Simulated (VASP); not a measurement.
# The cost of calculations on TaGe2

The system is a crystal of composition TaGe2. A run at the PBE0 level (3 atoms, 4×4×5 k mesh) finished in 36 min in VASP, with 1 MPI rank on an AMD EPYC (Zen 5).

Cell: 3 atoms, space group P6/mmm, edges of 4.329, 4.329 and 3.041 Å, angles of 90°, 90° and 120°, 16.45 Å³ per atom. Single points with forces and stress, computed with VASP 6.6.1.

| Method | Basis | k mesh | Gap (eV) | Pressure (GPa) | Wall time | Hardware | Notes |
| --- | --- | --- | --- | --- | --- | --- | --- |
| PBE | PAW (Ge_d, Ta_pv), 520 eV | 6×6×6 | none | 8.0 | 18 s | 1 MPI rank, AMD EPYC 9R45 (Zen 5) | no spin polarisation |
| r²SCAN+SOC | PAW (Ge_d, Ta_pv), 550 eV | 6×6×7 | – | 3.5 | 14 min | 1 MPI rank, Intel Xeon | noncollinear spin; also populations and fields on a grid |
| PBE0 | PAW (Ge_d, Ta_pv), 410 eV | 4×4×5 | none | 2.4 | 36 min | 1 MPI rank, AMD EPYC (Zen 5) | no spin polarisation |

No ratio to PBE is drawn for r²SCAN+SOC or PBE0, since the runs differ in hardware and settings. The times of r²SCAN+SOC and PBE0 include a first step with PBE, which took 2.3 min and 6.5 s.

Each step of the PBE0 run was launched with `mpirun -np 1 vasp_std > vasp.out`.

Each time is the wall time of a single run on a host shared with other jobs, which makes it rough. The results hold for the settings shown, and need not be converged.
